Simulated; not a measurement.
# The cost of calculations on C3H8Ge2S

C3H8Ge2S (SMILES C1=[CH][GeH2][S][GeH2][CH2]1) has 14 atoms, and is taken here as neutral and with spin multiplicity 1. A run at the CCSD(T)/def2-SVP level (164 basis functions) needed 73 s, on 4 threads of an Arm Neoverse V1. Every run below took under five minutes.

Neighbour distances include: Ge–S 2.23 to 2.25 Å, Ge–C 1.93 to 1.98 Å, C–C 1.34 to 1.49 Å, Ge–H 1.54 Å. Single points, computed with an electronic-structure code. Each run used 4 threads of an Arm Neoverse V1.

| Method | Basis | Energy (hartree) | Correlation energy (hartree) | Wall time | Notes |
| --- | --- | --- | --- | --- | --- |
| MP2 | def2-TZVPP (343 functions) | −4667.79171 | −1.17968 | 16 s | 26 frozen orbitals |
| CCSD(T) | def2-SVP (164 functions) | −4666.89248 | −1.07567 | 73 s | 26 frozen orbitals |

No cost ratio is given, since the runs differ in settings.

Another geometry was used too. Neighbour distances include: Ge–S 2.21 to 2.23 Å, Ge–C 1.95 to 2.01 Å, C–C 1.33 to 1.49 Å, Ge–H 1.51 to 1.52 Å. Single point, computed with an electronic-structure code. Settings: def2-SVP (164 functions); no search from other starts. r²SCAN-D4 took 3.3 s on 4 threads of an Arm Neoverse V1. Result: energy −4670.51913 hartree.

The CCSD(T)/def2-SVP run was launched with `dft run input.yaml --threads 4 --pin off --max-ram 7830MiB --events-out events.jsonl --progress --plain --runs-dir runs`.

Times are wall-clock times, each measured once on a host shared with other jobs, which makes it rough. The times of the program are those of a development build of December 2026. Unless noted, its times include a search for a lower state from other starts. Results belong to these settings; their convergence is not shown here.
